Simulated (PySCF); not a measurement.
# C7H13NO3: results and run times by method

C7H13NO3 (SMILES COC1CCC(=O)N1CCO) has 24 atoms, and is taken here as neutral and with spin multiplicity 1. An NMR calculation at the B3LYP/pcSseg-1 level (252 basis functions) finished in 2.4 min in PySCF, on 1 thread of an Intel Xeon Platinum 8259CL (Cascade Lake). Every run below took under five minutes.

Neighbour distances include: C–O 1.21 to 1.42 Å, C–N 1.36 to 1.45 Å, C–C 1.52 to 1.54 Å, O–H 0.97 Å. NMR calculations, run with PySCF 2.14.0 (with in-house routines). Settings: pcSseg-1 (252 functions); density fitting. Each one ran with 1 thread of an Intel Xeon Platinum 8259CL (Cascade Lake).
- PBE: 2.5 min; mean C shielding 109.3 ppm, mean H shielding 28.43 ppm, HOMO–LUMO gap 5.06 eV
- B3LYP: 2.4 min; mean C shielding 108.2 ppm, mean H shielding 28.65 ppm, HOMO–LUMO gap 7.12 eV
- PBE0 (also fields on a grid): 1.7 min; mean C shielding 114.6 ppm, mean H shielding 28.56 ppm, HOMO–LUMO gap 7.62 eV

No ratio to PBE is drawn for B3LYP or PBE0, because of different settings or possibly different loads on the hosts. A busy host probably lengthened the run of B3LYP.

Each time is the wall time of a single run on a shared host, where other jobs can slow it. Results belong to these settings; their convergence is not shown here.
